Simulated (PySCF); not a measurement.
# B3PbH14O at 2 levels of theory: results, times and hardware

B3PbH14O has 19 atoms, and is taken here with a charge of −1 and with spin multiplicity 1. A run at the ωB97X level (152 basis functions) took 11 s in PySCF, on 4 threads of an Arm Neoverse V1, building on an earlier run.

Neighbour distances: B–Pb 2.66 to 2.84 Å, O–H 0.98 Å, B–H 1.22 to 1.27 Å. No bond of normal length joins B3PbH12 and H2O, which come within 1.72 Å. Single points with forces, run with PySCF 2.14.0. Settings: Pb def2-SVP with ECP60, B def2-SVP, H def2-SVP, O def2-SVP (152 functions); density fitting; started from an earlier run. Each run used 4 threads of an Arm Neoverse V1.
- M06-L: 16 s; energy −351.11120 hartree, HOMO–LUMO gap 4.99 eV
- ωB97X: 11 s; energy −350.96497 hartree, HOMO–LUMO gap 10.12 eV

No cost ratio is given, because of a start from an earlier run.

The ωB97X run was launched with `OMP_NUM_THREADS=4 python run.py`.

Times are wall-clock times, each measured once on a host shared with other jobs, which makes it rough. The results hold for the settings shown, and need not be converged.
